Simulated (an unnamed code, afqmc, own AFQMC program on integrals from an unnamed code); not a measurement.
# HfNH3: results and run times by method

HfNH3 has 5 atoms, and is taken here as neutral and with spin multiplicity 3, which need not be its ground state. A run at the CCSDT(Q)/def2-SVP level (61 basis functions) finished in 36 s in the unnamed code, on one NVIDIA H100 GPU and 2 threads of an AMD EPYC 7R13 (Zen 3).

Neighbour distances: Hf–N 2.35 Å, N–H 1.02 Å. Single points, computed with the unnamed code. Settings: def2-SVP (61 functions); unrestricted; core potential.

| Method | Energy (hartree) | Correlation energy (hartree) | Dipole (D) | Wall time | Hardware | Notes |
| --- | --- | --- | --- | --- | --- | --- |
| PBE | −104.33477 | – | – | 24 s | 1 thread, AMD EPYC 7R13 (Zen 3) |  |
| r²SCAN | −104.37221 | – | 4.81 | 65 s | 1 thread, AMD EPYC 7R13 (Zen 3) | also forces |
| HF | −103.52370 | – | – | 4.5 s | 1 thread, AMD EPYC 7R13 (Zen 3) |  |
| B3LYP | −104.41281 | – | – | 6.5 s | 1 thread, AMD EPYC 7R13 (Zen 3) |  |
| r²SCANh | −104.35419 | – | – | 15 s | 1 thread, AMD EPYC 7R13 (Zen 3) |  |
| ωB97M-V | −104.27623 | – | 4.84 | 61 s | 1 thread, AMD EPYC 7R13 (Zen 3) | also forces |
| B2PLYP | −104.15289 | – | – | 9.0 s | 1 thread, AMD EPYC 7R13 (Zen 3) | 5 frozen orbitals |
| RPA@PBE | −103.92338 | −0.42130 | – | 29 s | 1 thread, AMD EPYC 7R13 (Zen 3) | 5 frozen orbitals |
| CCSD(T) | −103.78911 | −0.26541 | – | 2.6 min | 1 thread, AMD EPYC 7R13 (Zen 3) | 5 frozen orbitals; also forces |
| CCSDT(Q) | −103.79092 | −0.26722 | – | 36 s | 1 × NVIDIA H100 + 2 threads, AMD EPYC 7R13 (Zen 3) | 5 frozen orbitals |

No ratio to PBE is drawn for the higher levels, because of different hardware or settings or searches for a lower state. CCSDT(Q) lies 1.81 millihartree below CCSD(T).

Another geometry was used too. Neighbour distances: Hf–N 2.28 Å, N–H 1.02 Å. Single point, computed with afqmc (an in-house AFQMC program). Settings: def2-TZVP (89 functions); unrestricted; 12 correlated electrons; integrals made beforehand. AFQMC/HF (phaseless, with the HF trial state; statistical error 1.03 millihartree), on one NVIDIA H100 GPU and 2 threads of an AMD EPYC 7R13 (Zen 3). Result: energy −103.90552 hartree.

The CCSDT(Q)/def2-SVP run was launched with `dft run in.yaml --threads 2 --pin off --events-out ev --progress --plain --max-ram 16896MiB --backend cuda --devices 0, --max-vram 18GiB`.

Times are wall-clock times, each measured once on a shared host, where other jobs can slow it. Other jobs may have used the GPU too. The times of the unnamed code are those of a development build of December 2026. Unless noted, its times include a search for a lower state from other starts. Results belong to these settings; their convergence is not shown here.
